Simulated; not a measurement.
# What PBEsol and HSE06 cost for Ga47O73

The system is a supercell of composition Ga47O73. A run at the HSE06 level (120 atoms, 1×1×1 shifted k mesh) finished in 1.9 min, on one NVIDIA GB200 GPU and 8 threads of an Arm Neoverse V2. Every run below took under five minutes.

Cell: 120 atoms, edges of 12.277, 9.142 and 11.621 Å, angles of 90°, 103.7° and 90°, 10.56 Å³ per atom. Single point with forces, populations and analysis of states, computed with an electronic-structure code. Settings: plane waves to 420 eV with PAW; a 1×1×1 shifted k mesh; spin-polarised; symmetry off. HSE06 took 1.9 min on one NVIDIA GB200 GPU and 8 threads of an Arm Neoverse V2. Result: gap 1.49 eV, largest force 1.303 eV/Å, net moment 1.00 μB.

The forces show that the atoms are well away from equilibrium.

Starting cell: 120 atoms, edges of 12.277, 9.142 and 11.621 Å, angles of 90°, 103.7° and 90°, 10.56 Å³ per atom. Its atoms' positions may differ from those above. Relaxation of the atoms, run with an electronic-structure code. Further output: populations. Settings: plane waves to 420 eV with PAW; a 1×1×1 shifted k mesh; spin-polarised; symmetry off. PBEsol took 28 s on one NVIDIA GB200 GPU and 8 threads of an Arm Neoverse V2. Result: gap 0.57 eV, net moment 1.00 μB.

The HSE06 run was launched with `dft run in.yaml --threads 8 --pin off --max-ram 118750MiB --runs-dir r --events-out ev --progress --plain --backend cuda --devices 0, --max-vram 170GiB`.

Each time is the wall time of a single run on a shared host, where other jobs can slow it. Other jobs may have used the GPU too. The times of the program are those of a development build of December 2026. With spin, its times can include a search for a lower state. Gaps lie between the cell's highest filled and lowest empty level on the k mesh. Some runs may not have reached the lowest state. Results belong to these settings; their convergence is not shown here.
